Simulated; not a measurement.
# Ge4H4O6 at 3 levels of theory: results, times and hardware

Ge4H4O6 has 14 atoms, and is taken here as neutral and with spin multiplicity 3, which need not be its ground state. A run at the PBE0-D4/def2-SVP level (232 basis functions) finished in 72 s, on 4 threads of an Arm Neoverse V2. Every run below took under five minutes.

Neighbour distances: Ge–O 1.80 Å, Ge–H 1.53 Å. Single points, run with an electronic-structure code. Settings: def2-SVP (232 functions); unrestricted; no search from other starts. Hardware for each run: 4 threads of an Arm Neoverse V2.
- PBE-D4 (started from an earlier run): 53 s; energy −8758.77148 hartree
- r²SCAN-D4 (started from an earlier run): 2.2 min; energy −8760.22986 hartree
- PBE0-D4: 72 s; energy −8758.93110 hartree

No ratio to PBE-D4 is drawn for r²SCAN-D4 or PBE0-D4, because of different settings or a start from an earlier run.

The PBE0-D4 run was launched with `dft run in.yaml --threads 4 --pin off --events-out ev --progress --plain --max-ram 6963MiB`.

Each time is the wall time of a single run on a shared host, where other jobs can slow it. The times of the program are those of a development build of December 2026. Results belong to these settings; their convergence is not shown here.
